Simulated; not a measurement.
What HF and r²SCAN cost for C2H12OSi3

C2H12OSi3 (SMILES CC[SiH2][SiH2]O[SiH3]) has 18 atoms, and is taken here as neutral and with spin multiplicity 1. A run at the r²SCAN-D4/def2-SVP level (156 basis functions) took 1.1 s, on 4 threads of an Intel Xeon 6975P-C (Granite Rapids). Every run below took under ten seconds.

Neighbour distances include: Si–Si 2.31 Å, Si–O 1.61 to 1.63 Å, Si–C 1.91 Å, C–C 1.53 Å. Single points, computed with an electronic-structure code. Each one ran with 4 threads of an Intel Xeon 6975P-C (Granite Rapids).

Method     Basis                     Energy (hartree)  Wall time  Notes
r²SCAN-D4  def2-SVP (156 functions)  −1026.63269       1.1 s      no search from other starts
HF         STO-3G (54 functions)     −1012.51226       0.16 s

No ratio is drawn from the two times, since the runs differ in settings.

The r²SCAN-D4/def2-SVP run was launched with:
    dft run input.yaml --threads 4 --pin off --max-ram 7830MiB --events-out events.jsonl --progress --plain --runs-dir runs

Times are wall-clock times, each measured once on a shared host, where other jobs can slow it. The program was a development build of December 2026, and later builds may differ in speed. Unless noted, its times include a search for a lower state from other starts. Results belong to these settings; their convergence is not shown here.
